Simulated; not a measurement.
# CrNH2O2F: results and run times by method

CrNH2O2F (SMILES [NH2][Cr](=[O])(=[O])[F]) has 7 atoms, and is taken here as neutral and with spin multiplicity 1. A run at the CCSD(T)/def2-QZVPP level (381 basis functions) needed 82 s, on one NVIDIA H100 GPU and 2 threads of an AMD EPYC 7R13 (Zen 3). Every run below took under five minutes.

Neighbour distances: Cr–F 1.72 Å, Cr–O 1.54 Å, Cr–N 1.77 Å, N–H 1.01 Å. Single points, computed with an electronic-structure code.

| Method | Basis | Energy (hartree) | Correlation energy (hartree) | HOMO–LUMO gap (eV) | Dipole (D) | Wall time | Hardware | Notes |
| --- | --- | --- | --- | --- | --- | --- | --- | --- |
| LDA | def2-TZVPP (216 functions) | −1346.64200 | – | 3.21 | – | 2.0 s | 2 threads, AMD EPYC 7R13 (Zen 3) |  |
| revPBE-D4 | def2-TZVPP (216 functions) | −1350.82761 | – | 3.23 | – | 2.5 s | 2 threads, AMD EPYC 7R13 (Zen 3) |  |
| B97M-V | def2-TZVPP (216 functions) | −1350.61635 | – | 3.47 | – | 9.5 s | 2 threads, AMD EPYC 7R13 (Zen 3) |  |
| r²SCAN-D4 | def2-TZVPP (216 functions) | −1350.82184 | – | 3.44 | 3.74 | 5.5 s | 2 threads, AMD EPYC 7R13 (Zen 3) | also forces |
| CAM-B3LYP-D4 | def2-TZVPP (216 functions) | −1350.87377 | – | 7.80 | – | 4.5 s | 2 threads, AMD EPYC 7R13 (Zen 3) |  |
| HSE06-D4 | def2-TZVPP (216 functions) | −1350.36891 | – | 4.55 | – | 4.5 s | 2 threads, AMD EPYC 7R13 (Zen 3) |  |
| PBE0-D4 | def2-TZVPP (216 functions) | −1350.38916 | – | 5.34 | – | 4.0 s | 2 threads, AMD EPYC 7R13 (Zen 3) |  |
| PBE-QIDH | def2-TZVPP (216 functions) | −1350.26575 | – | – | – | 10 s | 2 threads, AMD EPYC 7R13 (Zen 3) | 9 frozen orbitals |
| RPA@PBE | def2-TZVPP (216 functions) | −1350.33707 | −2.46244 | – | – | 8.5 s | 2 threads, AMD EPYC 7R13 (Zen 3) | 9 frozen orbitals |
| CCSD(T) | def2-TZVPP (216 functions) | −1349.76445 | −1.77545 | – | – | 19 s | 1 × NVIDIA H100 + 2 threads, AMD EPYC 7R13 (Zen 3) | 9 frozen orbitals |
| CCSD(T) | def2-QZVPP (381 functions) | −1349.91359 | −1.88888 | – | – | 82 s | 1 × NVIDIA H100 + 2 threads, AMD EPYC 7R13 (Zen 3) | 9 frozen orbitals |

On like hardware and at like settings, PBE0-D4/def2-TZVPP took about 0.42 times as long as B97M-V/def2-TZVPP, PBE-QIDH/def2-TZVPP about 1.1 times and RPA@PBE/def2-TZVPP about 0.89 times. A ratio under one can come from fewer iterations or a quieter host. No ratio to B97M-V/def2-TZVPP is drawn for CCSD(T)/def2-TZVPP or CCSD(T)/def2-QZVPP, since the runs differ in hardware or settings.

The CCSD(T)/def2-QZVPP run was launched with `dft run in.yaml --threads 2 --pin off --events-out ev --progress --plain --max-ram 22528MiB --backend cuda --devices 0, --max-vram 18GiB`.

Times are wall-clock times, each measured once on a shared host, where other jobs can slow it. Other jobs may have used the GPU too. The program was a development build of December 2026, and later builds may differ in speed. Unless noted, its times include a search for a lower state from other starts. The results hold for the settings shown, and need not be converged.
